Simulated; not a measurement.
# Timings for BeAl15HO24: r²SCAN and HSE06

The system is a supercell of composition BeAl15HO24. A run at the HSE06 level (41 atoms, 1×1×1 shifted k mesh) took 6.7 s, on one NVIDIA H100 GPU and 4 threads of an AMD EPYC 7R13 (Zen 3). Every run below took under ten seconds.

Cell: 41 atoms, edges of 5.139, 10.279 and 10.279 Å, angles of 55.3°, 8.35 Å³ per atom. Single points with forces, populations and analysis of states, run with an electronic-structure code. Settings: a 1×1×1 shifted k mesh; no spin polarisation; symmetry off. Each run used one NVIDIA H100 GPU and 4 threads of an AMD EPYC 7R13 (Zen 3).
- r²SCAN (plane waves to 500 eV with PAW): 3.3 s; gap 7.48 eV, largest force 0.760 eV/Å
- HSE06 (plane waves to 420 eV with PAW): 6.7 s; gap 8.56 eV, largest force 0.898 eV/Å

No ratio is drawn from the two times, since the runs differ in settings. The forces show that the atoms are well away from equilibrium.

The HSE06 run was launched with `dft run in.yaml --threads 4 --pin off --max-ram 42750MiB --runs-dir r --events-out ev --progress --plain --backend cuda --devices 0, --max-vram 37GiB`.

Times are wall-clock times, each measured once on a host shared with other jobs, which makes it rough. Other jobs may have used the GPU too. The times of the program are those of a development build of December 2026. Gaps lie between the cell's highest filled and lowest empty level on the k mesh. The 1×1×1 mesh is coarse, and a denser one would cost more. Results belong to these settings; their convergence is not shown here.
